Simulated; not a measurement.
# What HF and r²SCAN cost for C2H8BSi

C2H8BSi has 12 atoms, and is taken here with a charge of +1 and with spin multiplicity 1. A run at the r²SCAN-D4/def2-SVP level (100 basis functions) needed 1.7 s, on 2 threads of an Arm Neoverse V2.

Neighbour distances include: B–Si 1.89 Å, C–C 1.34 Å, Si–H 1.47 Å, C–H 1.08 Å. No bond of normal length joins C2H4 and BSiH4, which come within 2.48 Å. Single points, computed with an electronic-structure code. Each one ran with 2 threads of an Arm Neoverse V2.
- r²SCAN-D4 (def2-SVP, 100 functions; no search from other starts): 1.7 s; energy −394.68478 hartree
- HF (STO-3G, 32 functions): 0.12 s; energy −389.07788 hartree

No ratio is drawn from the two times, since the runs differ in settings.

The r²SCAN-D4/def2-SVP run was launched with `dft run input.yaml --threads 2 --pin off --max-ram 4350MiB --events-out events.jsonl --progress --plain --runs-dir runs`.

Each time is the wall time of a single run on a shared host, where other jobs can slow it. The program was a development build of December 2026, and later builds may differ in speed. Unless noted, its times include a search for a lower state from other starts. Results belong to these settings; their convergence is not shown here.
